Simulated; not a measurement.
How long does PBE0 take for GaNH2Br2?

GaNH2Br2 has 6 atoms, and is taken here with a charge of −1 and with spin multiplicity 2. A run at the PBE0/def2-TZVPD level (223 basis functions) took 11 s, on 2 threads of an AMD EPYC 7B13 (Zen 3). Every run below took under a minute.

Neighbour distances: Ga–Br 2.27 Å, Ga–N 1.79 Å, N–H 1.01 Å. Single point, computed with an electronic-structure code. Settings: def2-TZVPD (223 functions); unrestricted; no search from other starts. PBE0 took 11 s on 2 threads of an AMD EPYC 7B13 (Zen 3). Result: energy −7128.38408 hartree.

Another geometry was used too. Neighbour distances: Ga–Br 2.27 Å, Ga–N 1.79 Å, N–H 1.00 Å. Single point with forces, computed with an electronic-structure code. Settings: aug-cc-pVTZ (269 functions); unrestricted. PBEsol-D4 took 20 s on 4 threads of an Arm Neoverse V1. Result: energy −7123.31910 hartree.

The PBE0/def2-TZVPD run was launched with:
    dft run input.yaml --threads 2 --pin off --max-ram 5220MiB --events-out events.jsonl --progress --plain --runs-dir runs

Each time is the wall time of a single run on a host shared with other jobs, which makes it rough. The times of the program are those of a development build of December 2026. Unless noted, its times include a search for a lower state from other starts. The results hold for the settings shown, and need not be converged.
